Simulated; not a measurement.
# What HF and r²SCAN cost for InNH2OF

InNH2OF has 6 atoms, and is taken here with a charge of +1 and with spin multiplicity 1. A run at the r²SCAN-D4/def2-SVP level (78 basis functions) finished in 1.2 s, on 1 thread of an Intel Xeon Platinum 8375C (Ice Lake).

Neighbour distances: N–O 1.20 Å, F–H 0.95 Å, N–H 1.05 Å. No bond of normal length joins HF, In and NHO, which come within 2.71 Å. Single points, computed with an electronic-structure code. Each one ran with 1 thread of an Intel Xeon Platinum 8375C (Ice Lake).
- r²SCAN-D4 (def2-SVP, 78 functions; no search from other starts; core potential): 1.2 s; energy −420.62728 hartree, HOMO–LUMO gap 1.78 eV
- HF (STO-3G, 44 functions): 0.54 s; energy −5909.39500 hartree

No ratio is drawn from the two times, since the runs differ in settings.

The r²SCAN-D4/def2-SVP run was launched with `dft run input.yaml --threads 1 --pin off --max-ram 2610MiB --events-out events.jsonl --progress --plain --runs-dir runs`.

Each time is the wall time of a single run on a shared host, where other jobs can slow it. The times of the program are those of a development build of December 2026. Unless noted, its times include a search for a lower state from other starts. Results belong to these settings; their convergence is not shown here.
